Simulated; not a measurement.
# The cost of calculations on Si2H3OF

Si2H3OF has 7 atoms, and is taken here as neutral and with spin multiplicity 1. A run at the CCSD(T)/def2-TZVPP level (188 basis functions) needed 57 s, on 2 threads of an Arm Neoverse V1. Every run below took under a minute.

Neighbour distances: Si–Si 2.27 Å, Si–O 1.68 to 1.74 Å, Si–H 1.48 Å, F–H 0.94 Å. No bond of normal length joins HF and Si2H2O, which come within 1.68 Å. Single points, computed with an electronic-structure code. Settings: def2-TZVPP (188 functions). Each one ran with 2 threads of an Arm Neoverse V1.
- PBE-D4: 2.0 s; energy −755.49440 hartree
- r²SCAN-D4: 4.2 s; energy −755.82488 hartree
- B3LYP-D4: 3.0 s; energy −756.01199 hartree
- PBE0-D4: 2.9 s; energy −755.54084 hartree, HOMO–LUMO gap 3.77 eV
- ωB97M-V: 9.5 s; energy −755.87298 hartree
- CCSD(T) (12 frozen orbitals): 57 s; energy −754.79126 hartree, correlation energy −0.78102 hartree

At the same numerical settings on the same kind of machine, r²SCAN-D4 took about 2.1 times as long as PBE-D4, ωB97M-V about 4.8 times and CCSD(T) about 28 times.

The CCSD(T) run was launched with `dft run in.yaml --threads 2 --pin off --events-out ev --progress --plain --max-ram 4352MiB`.

Each time is the wall time of a single run on a shared host, where other jobs can slow it. The times of the program are those of a development build of December 2026. Unless noted, its times include a search for a lower state from other starts. Results belong to these settings; their convergence is not shown here.
